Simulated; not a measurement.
BAsH: results and run times by method

BAsH has 3 atoms, and is taken here with a charge of +1 and with spin multiplicity 3, which need not be its ground state. A run at the CCSD(T)/def2-QZVPP level (176 basis functions) finished in 44 s, on 1 thread of an Arm Neoverse V1.

Neighbour distances: B–As 1.80 Å, As–H 1.70 Å, B–H 1.39 Å. Single points, run with an electronic-structure code. Settings: def2-QZVPP (176 functions). Each one ran with 1 thread of an Arm Neoverse V1.

Method   Energy (hartree)  Correlation energy (hartree)  Wall time  Notes
BLYP     −2260.95942       –                             4.9 s      unrestricted
PBE      −2260.53806       –                             4.0 s      unrestricted
B97M-V   −2260.50814       –                             17 s       unrestricted
r²SCAN   −2260.88718       –                             11 s       unrestricted
HF       −2259.10194       –                             4.9 s      unrestricted
B3LYP    −2260.95646       –                             7.0 s      unrestricted
PBE0     −2260.60256       –                             7.0 s      unrestricted
ωB97M-V  −2260.76923       –                             21 s       unrestricted
B2PLYP   −2260.47242       –                             12 s       15 frozen orbitals; unrestricted
CCSD(T)  −2259.30878       −0.21135                      44 s       15 frozen orbitals; restricted open-shell

No ratio to PBE is drawn for the higher levels, because of different settings or searches for a lower state.

The CCSD(T) run was launched with:
    dft run in.yaml --threads 1 --pin off --events-out ev --progress --plain --max-ram 2393MiB

Each time is the wall time of a single run on a host shared with other jobs, which makes it rough. The times of the program are those of a development build of December 2026. Unless noted, its times include a search for a lower state from other starts. Results belong to these settings; their convergence is not shown here.
